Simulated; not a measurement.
Timings for C3H9NSi3: r²SCAN, CCSD(T) and more

C3H9NSi3 (SMILES C=C[SiH]([SiH3])[SiH2]C#N) has 16 atoms, and is taken here as neutral and with spin multiplicity 1. A run at the CCSD(T)/def2-SVP level (155 basis functions) needed 78 s, on 2 threads of an Intel Xeon at 2.5 GHz (Skylake/Cascade Lake). Every run below took under five minutes.

Neighbour distances include: Si–Si 2.35 Å, Si–C 1.86 to 1.87 Å, C–N 1.17 Å, C–C 1.34 Å. Single points, run with an electronic-structure code. Hardware for each run: 2 threads of an Intel Xeon at 2.5 GHz (Skylake/Cascade Lake).

Method   Basis                       Energy (hartree)  Correlation energy (hartree)  Wall time  Notes
MP2      def2-TZVPP (376 functions)  −1041.19476       −1.02831                      56 s       19 frozen orbitals
CCSD(T)  def2-SVP (155 functions)    −1040.61921       −0.95631                      78 s       19 frozen orbitals

No cost ratio is given, since the runs differ in settings.

Another geometry was used too. Neighbour distances include: Si–Si 2.33 Å, Si–C 1.87 to 1.89 Å, C–N 1.15 Å, C–C 1.32 Å. Single point, run with an electronic-structure code. Settings: def2-SVP (155 functions); no search from other starts. r²SCAN-D4 took 6.6 s on 2 threads of an Intel Xeon at 2.5 GHz (Skylake/Cascade Lake). Result: energy −1042.33398 hartree, HOMO–LUMO gap 5.36 eV.

The CCSD(T)/def2-SVP run was launched with:
    dft run input.yaml --threads 2 --pin off --max-ram 5220MiB --events-out events.jsonl --progress --plain --runs-dir runs

Times are wall-clock times, each measured once on a host shared with other jobs, which makes it rough. The program was a development build of December 2026, and later builds may differ in speed. Unless noted, its times include a search for a lower state from other starts. Results belong to these settings; their convergence is not shown here.
